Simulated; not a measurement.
# How long does r²SCAN take for Ti3In?

The system is a crystal of composition Ti3In. A relaxation of cell and atoms at the r²SCAN level (4 atoms, 9×9×9 k mesh) needed 55 s, on 2 threads of an Arm Neoverse V2.

Starting cell: 4 atoms, space group I4/mmm, edges of 5.238 Å, angles of 134.1°, 134.1° and 67°, 18.25 Å³ per atom. Relaxations of cell and atoms, computed with an electronic-structure code. Settings: a 9×9×9 k mesh; no spin polarisation. Each run used 2 threads of an Arm Neoverse V2.

| Method | Basis | Relaxed volume (Å³/atom) | Gap (eV) | Wall time |
| --- | --- | --- | --- | --- |
| PBE | PAW, 420 eV | 18.20 | none | 19 s |
| PBEsol | PAW, 420 eV | 17.46 | none | 29 s |
| r²SCAN | PAW, 500 eV | 18.00 | none | 55 s |

No ratio to PBE is drawn for r²SCAN, since the runs differ in settings.

The r²SCAN run was launched with `dft run input.yaml --threads 2 --pin off --max-ram 5632MiB --backend cpu --events-out ev --progress --plain --runs-dir out`.

Each time is the wall time of a single run on a host shared with other jobs, which makes it rough. The program was a development build of December 2026, and later builds may differ in speed. Results belong to these settings; their convergence is not shown here.
